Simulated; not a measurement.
# C2H6FNSi at 2 levels of theory: results, times and hardware

C2H6FNSi has 11 atoms, and is taken here with a charge of +1 and with spin multiplicity 2. A run at the ωB97X-V/def2-mTZVPP level (143 basis functions) finished in 24 s, on 4 threads of an Arm Neoverse V1.

Neighbour distances include: Si–C 1.89 Å, C–F 1.36 Å, C–N 1.25 Å, C–C 1.48 Å. Single points, run with an electronic-structure code. Settings: unrestricted. Each run used 4 threads of an Arm Neoverse V1.
- BLYP-D3(BJ) (aug-cc-pVTZ, 372 functions; also forces): 50 s; energy −523.57813 hartree
- ωB97X-V (def2-mTZVPP, 143 functions): 24 s; energy −523.47602 hartree

No cost ratio is given, since the runs differ in settings.

The ωB97X-V/def2-mTZVPP run was launched with `dft run in.yaml --threads 4 --pin off --events-out ev --progress --plain --max-ram 10444MiB`.

Times are wall-clock times, each measured once on a host shared with other jobs, which makes it rough. The program was a development build of December 2026, and later builds may differ in speed. Unless noted, its times include a search for a lower state from other starts. The results hold for the settings shown, and need not be converged.
